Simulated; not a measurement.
CH4O2Se: results and run times by method

CH4O2Se (SMILES OC[Se]O) has 8 atoms, and is taken here as neutral and with spin multiplicity 1. A run at the CCSD(T)/def2-TZVP level (165 basis functions) took 76 s, on 2 threads of an Arm Neoverse V1. Every run below took under five minutes.

Neighbour distances include: Se–O 1.85 Å, C–Se 2.00 Å, C–O 1.38 Å, O–H 0.97 Å. Single points, computed with an electronic-structure code. Each one ran with 2 threads of an Arm Neoverse V1.

Method   Basis                       Energy (hartree)  Correlation energy (hartree)  HOMO–LUMO gap (eV)  Dipole (D)  Wall time  Notes
PBE0     def2-TZVPD (210 functions)  −2592.07672       –                             5.10                2.20        6.9 s      also forces
CCSD(T)  def2-TZVP (165 functions)   −2590.77794       −0.97517                      –                   –           76 s       12 frozen orbitals

No cost ratio is given, since the runs differ in settings.

Another geometry was used too. Neighbour distances include: Se–O 1.82 Å, C–Se 1.99 Å, C–O 1.37 Å, O–H 0.96 to 0.97 Å. Single point, run with an electronic-structure code. Settings: def2-SVP (94 functions); no search from other starts. r²SCAN-D4 took 1.6 s on 2 threads of an Arm Neoverse V1. Result: energy −2591.92851 hartree.

The CCSD(T)/def2-TZVP run was launched with:
    dft run input.yaml --threads 2 --pin off --max-ram 4350MiB --events-out events.jsonl --progress --plain --runs-dir runs

Times are wall-clock times, each measured once on a host shared with other jobs, which makes it rough. The times of the program are those of a development build of December 2026. Unless noted, its times include a search for a lower state from other starts. Results belong to these settings; their convergence is not shown here.
